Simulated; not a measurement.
Si3Sb2Te at 2 levels of theory: results, times and hardware

The system is a crystal of composition Si3Sb2Te. A run at the r²SCAN level (6 atoms, 12×12×4 k mesh) needed 60 s, on 1 thread of an Intel Xeon Platinum 8375C (Ice Lake). Every run below took under five minutes.

Cell: 6 atoms, space group P3m1, edges of 4.059, 4.059 and 11.940 Å, angles of 90°, 90° and 120°, 28.39 Å³ per atom. Single points with forces and stress, computed with an electronic-structure code. Settings: a 12×12×4 k mesh; no spin polarisation. Each run used 1 thread of an Intel Xeon Platinum 8375C (Ice Lake).

Method  Basis        Gap (eV)  Pressure (GPa)  Largest force (eV/Å)  Wall time  Notes
PBE     PAW, 420 eV  none      0.0             0.001                 3.1 min    also bands on a path, DOS, Bader charges, populations and fields on a grid
r²SCAN  PAW, 500 eV  0.06      −1.1            0.188                 60 s

No cost ratio is given, since the runs differ in settings.

The r²SCAN run was launched with:
    dft run input.yaml --threads 1 --pin off --max-ram 2560MiB --backend cpu --events-out ev --progress --plain --runs-dir out

Times are wall-clock times, each measured once on a shared host, where other jobs can slow it. The program was a development build of December 2026, and later builds may differ in speed. Gaps are read on the k mesh, which can miss the band edges. The results hold for the settings shown, and need not be converged.
